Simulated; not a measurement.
# How long does CCSD(T) take for C4H11GaSi?

C4H11GaSi (SMILES C=C[CH2][GaH][CH2][SiH3]) has 17 atoms, and is taken here as neutral and with spin multiplicity 1. A run at the CCSD(T)/def2-SVP level (161 basis functions) needed 2.3 min, on 2 threads of an Intel Xeon at 2.5 GHz (Skylake/Cascade Lake). Every run below took under five minutes.

Neighbour distances include: Ga–C 1.96 to 1.99 Å, Si–C 1.89 Å, C–C 1.34 to 1.49 Å, Ga–H 1.57 Å. Single points, computed with an electronic-structure code. Each run used 2 threads of an Intel Xeon at 2.5 GHz (Skylake/Cascade Lake).

| Method | Basis | Energy (hartree) | Correlation energy (hartree) | Wall time | Notes |
| --- | --- | --- | --- | --- | --- |
| MP2 | def2-TZVPP (368 functions) | −2371.13509 | −1.04366 | 57 s | 18 frozen orbitals |
| CCSD(T) | def2-SVP (161 functions) | −2370.54463 | −0.97599 | 2.3 min | 18 frozen orbitals |

No cost ratio is given, since the runs differ in settings.

Another geometry was used too. Neighbour distances include: Ga–C 2.04 to 2.07 Å, Si–C 1.90 Å, C–C 1.33 to 1.48 Å, Ga–H 1.62 Å. Single point, computed with an electronic-structure code. Settings: def2-SVP (161 functions); no search from other starts. r²SCAN-D4 took 8.1 s on 2 threads of an Intel Xeon at 2.5 GHz (Skylake/Cascade Lake). Result: energy −2372.76004 hartree, HOMO–LUMO gap 3.74 eV.

The CCSD(T)/def2-SVP run was launched with `dft run input.yaml --threads 2 --pin off --max-ram 5220MiB --events-out events.jsonl --progress --plain --runs-dir runs`.

Each time is the wall time of a single run on a host shared with other jobs, which makes it rough. The program was a development build of December 2026, and later builds may differ in speed. Unless noted, its times include a search for a lower state from other starts. The results hold for the settings shown, and need not be converged.
